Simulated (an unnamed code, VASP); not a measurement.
# What PBE and HSE06 cost for NiSeO

The system is a slab of composition NiSeO. A run at the HSE06 level (3 atoms, 6×6×1 k mesh) finished in 65 s in the unnamed code, on 4 threads of an Arm Neoverse V1.

Cell: 3 atoms, edges of 3.142, 3.142 and 28.918 Å, angles of 90°, 90° and 120°. Single points with forces, stress and fields on a grid, computed with the unnamed code. Settings: no spin polarisation.

| Method | Basis | k mesh | Gap (eV) | Largest force (eV/Å) | Wall time | Hardware | Notes |
| --- | --- | --- | --- | --- | --- | --- | --- |
| PBE | PAW, 420 eV | 12×12×1 | none | 0.390 | 11 s | 4 threads, Arm Neoverse N1 | also bands on a path |
| r²SCAN | PAW, 500 eV | 12×12×1 | 0.08 | 0.004 | 19 s | 4 threads, Arm Neoverse N1 | also bands on a path |
| HSE06 | PAW, 420 eV | 6×6×1 | 0.61 | 0.360 | 65 s | 4 threads, Arm Neoverse V1 |  |
| PBE0 | PAW, 420 eV | 6×6×1 | 1.31 | 0.367 | 2.8 min | 4 threads, Arm Neoverse N1 | also bands on a path |

No ratio to PBE is drawn for r²SCAN, HSE06 or PBE0, since the runs differ in hardware or settings.

The starting cell is the same as above. Relaxation of the atoms and part of the cell, run with the unnamed code. Settings: plane waves to 420 eV with PAW; a 6×6×1 k mesh; no spin polarisation. HSE06 took 8.9 min on 4 threads of an Arm Neoverse N1. Result: gap 0.57 eV.

Another structure of this composition, at the start: 3 atoms, edges of 3.172, 3.172 and 28.918 Å, angles of 90°, 90° and 120°. Relaxations of the atoms and part of the cell, computed with the unnamed code. Settings: a 12×12×1 k mesh; no spin polarisation. Each one ran with 4 threads of an Arm Neoverse N1.

| Method | Basis | Gap (eV) | Wall time |
| --- | --- | --- | --- |
| LDA | PAW, 420 eV | none | 67 s |
| r²SCAN | PAW, 500 eV | 0.08 | 87 s |

No cost ratio is given, since the runs differ in settings.

Another structure of this composition: 3 atoms, edges of 2.868, 2.868 and 30.558 Å, angles of 90°, 90° and 120°. Single points with forces and stress, computed with VASP 6.6.1. Settings: plane waves to 520 eV with PAW (Ni, O, Se); no spin polarisation.

| Method | k mesh | Gap (eV) | Largest force (eV/Å) | Hardware | Notes |
| --- | --- | --- | --- | --- | --- |
| PBE | 12×12×1 | none | 0.413 | 1 MPI rank, Intel Xeon Platinum 8259CL (Cascade Lake) | also fields on a grid |
| r²SCAN | 12×12×1 | none | 0.072 | 1 MPI rank, Intel Xeon Platinum 8259CL (Cascade Lake) | also fields on a grid |
| HSE06 | 6×6×1 | none | 0.075 | 1 MPI rank, AMD EPYC (Zen 5) |  |

The HSE06 (unnamed code, single point) run was launched with `dft run input.yaml --threads 4 --pin off --max-ram 4608MiB --backend cpu --events-out ev --progress --plain --runs-dir out`.

Each time is the wall time of a single run on a host shared with other jobs, which makes it rough. The times of the unnamed code are those of a development build of December 2026. Gaps lie between the cell's highest filled and lowest empty level on the k mesh. The results hold for the settings shown, and need not be converged.
